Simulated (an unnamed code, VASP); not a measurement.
TaCr3 at 2 levels of theory: results, times and hardware

The system is a crystal of composition TaCr3. A run at the r²SCAN level (4 atoms, 6×6×6 k mesh) finished in 16 min in VASP, with 1 MPI rank on an Intel Xeon (Emerald Rapids).

Starting cell: 4 atoms, space group I4/mmm, edges of 5.012 Å, angles of 139.6°, 139.6° and 58.5°, 13.11 Å³ per atom. Relaxation of cell and atoms, run with the unnamed code. Settings: plane waves to 420 eV with PAW; an 18×18×18 k mesh; no spin polarisation; PBEsol. Result: relaxed volume 13.12 Å³/atom, no gap.

Another cell: 4 atoms, space group I4/mmm, edges of 3.470, 3.470 and 4.674 Å, angles of 68.2°, 68.2° and 90°, 11.98 Å³ per atom. Single point with forces, stress and populations, computed with VASP 6.6.1. Settings: plane waves to 520 eV with PAW (Cr_pv, Ta_pv); a 6×6×6 k mesh; spin-polarised; symmetry off. r²SCAN took 16 min with 1 MPI rank on an Intel Xeon (Emerald Rapids). Result: no gap, pressure 33.0 GPa.

The time of r²SCAN includes a first step with PBE, which took 3.9 min.

Each step of the r²SCAN run was launched with:
    mpirun -np 1 vasp_std > vasp.out

Times are wall-clock times, each measured once on a shared host, where other jobs can slow it. Some runs may not have reached the lowest state. The results hold for the settings shown, and need not be converged.
